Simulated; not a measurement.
# CH4OSi2: results and run times by method

CH4OSi2 (SMILES [SiH2]=C1O[SiH2]1) has 8 atoms, and is taken here as neutral and with spin multiplicity 1. A run at the CCSD(T)/def2-TZVPP level (202 basis functions) took 45 s, on 2 threads of an Arm Neoverse V2.

Neighbour distances: Si–O 1.69 Å, Si–C 1.71 to 1.77 Å, C–O 1.41 Å, Si–H 1.47 to 1.48 Å. Single points, run with an electronic-structure code. Settings: def2-TZVPP (202 functions). Each run used 2 threads of an Arm Neoverse V2.
- PBE-D4: 1.9 s; energy −694.27770 hartree
- r²SCAN-D4: 4.0 s; energy −694.58734 hartree
- B3LYP-D4: 2.4 s; energy −694.75190 hartree
- PBE0-D4: 2.7 s; energy −694.32661 hartree, HOMO–LUMO gap 4.75 eV
- ωB97M-V: 8.0 s; energy −694.61156 hartree
- CCSD(T) (12 frozen orbitals): 45 s; energy −693.58527 hartree, correlation energy −0.69741 hartree

With matching settings and hardware, r²SCAN-D4 took about 2.1 times as long as PBE-D4, ωB97M-V about 4.2 times and CCSD(T) about 24 times.

The CCSD(T) run was launched with `dft run in.yaml --threads 2 --pin off --events-out ev --progress --plain --max-ram 4352MiB`.

Each time is the wall time of a single run on a host shared with other jobs, which makes it rough. The times of the program are those of a development build of December 2026. Unless noted, its times include a search for a lower state from other starts. The results hold for the settings shown, and need not be converged.
